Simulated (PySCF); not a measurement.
# Timings for C4H7NO: ωB97X-D and PBE0

C4H7NO (SMILES NC(=O)C1CC1) has 13 atoms, and is taken here as neutral and with spin multiplicity 1. An NMR calculation at the PBE0/pcSseg-1 level (137 basis functions) took 7.0 s in PySCF, on 1 thread of an AMD EPYC 9R45 (Zen 5). Every run below took under a minute.

Neighbour distances include: C–O 1.22 Å, C–N 1.36 Å, C–C 1.49 to 1.51 Å, N–H 1.01 Å. NMR calculations, run with PySCF 2.14.0 (with in-house routines). Settings: density fitting. Each run used 1 thread of an AMD EPYC 9R45 (Zen 5).

| Method | Basis | Mean C shielding (ppm) | Mean H shielding (ppm) | HOMO–LUMO gap (eV) | Wall time | Notes |
| --- | --- | --- | --- | --- | --- | --- |
| PBE0 | pcSseg-1 (137 functions) | 132.6 | 29.42 | 8.23 | 7.0 s | also field gradients |
| ωB97X-D | pcSseg-2 (314 functions) | 129.6 | 29.35 | 11.37 | 35 s |  |

No cost ratio is given, since the runs differ in settings.

Each time is the wall time of a single run on a shared host, where other jobs can slow it. The results hold for the settings shown, and need not be converged.
